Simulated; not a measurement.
# The cost of calculations on Ga2Al3Sb5

The system is a crystal of composition Ga2Al3Sb5. A run at the r²SCAN level (10 atoms, 12×12×12 k mesh) needed 9.5 min, on 4 threads of an Intel Xeon at 2.8 GHz (Skylake/Cascade Lake). Every run below took under ten minutes.

Cell: 10 atoms, space group I-4m2, edges of 15.856 Å, angles of 164.1°, 164.1° and 22.6°, 30.09 Å³ per atom. Single points, run with an electronic-structure code. Settings: a 12×12×12 k mesh; no spin polarisation. Each run used 4 threads of an Intel Xeon at 2.8 GHz (Skylake/Cascade Lake).
- PBE (plane waves to 420 eV with PAW; started from an earlier run; also analysis of states): 58 s; gap 0.56 eV
- r²SCAN (plane waves to 500 eV with PAW; also forces, stress, bands on a path, DOS, Bader charges and populations): 9.5 min; gap 0.99 eV, pressure −1.5 GPa, largest force 0.061 eV/Å

No cost ratio is given, since the runs differ in settings.

The r²SCAN run was launched with `dft run input.yaml --threads 4 --pin off --max-ram 8192MiB --backend cpu --events-out ev --progress --plain --runs-dir out`.

Each time is the wall time of a single run on a host shared with other jobs, which makes it rough. The times of the program are those of a development build of December 2026. Gaps are read on the k mesh, which can miss the band edges. The results hold for the settings shown, and need not be converged.
